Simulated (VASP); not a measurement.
# The cost of calculations on W

The system is a crystal of composition W. A relaxation of cell and atoms at the r²SCAN level (4 atoms, 6×6×4 k mesh) needed 62 min in VASP, with 1 MPI rank on an Intel Xeon.

Starting cell: 4 atoms, space group Cmce, edges of 4.224, 4.224 and 4.299 Å, angles of 90°, 90° and 118.9°, 16.79 Å³ per atom. Relaxations of cell and atoms, run with VASP 6.6.1. Settings: a 6×6×4 k mesh; no spin polarisation.

| Method | Basis | Relaxed volume (Å³/atom) | Gap (eV) | Wall time | Hardware |
| --- | --- | --- | --- | --- | --- |
| PBEsol | PAW (W_sv), 500 eV | 18.78 | none | 6.4 min | 1 MPI rank, Intel Xeon Platinum 8559C (Emerald Rapids) |
| r²SCAN | PAW (W_sv), 550 eV | 19.32 | none | 62 min | 1 MPI rank, Intel Xeon |

No ratio is drawn from the two times, since the runs differ in hardware and settings. The time of r²SCAN includes a first relaxation with PBE, which took 12 min.

Each step of the r²SCAN run was launched with `mpirun -np 1 vasp_std > vasp.out`.

Times are wall-clock times, each measured once on a host shared with other jobs, which makes it rough. Results belong to these settings; their convergence is not shown here.
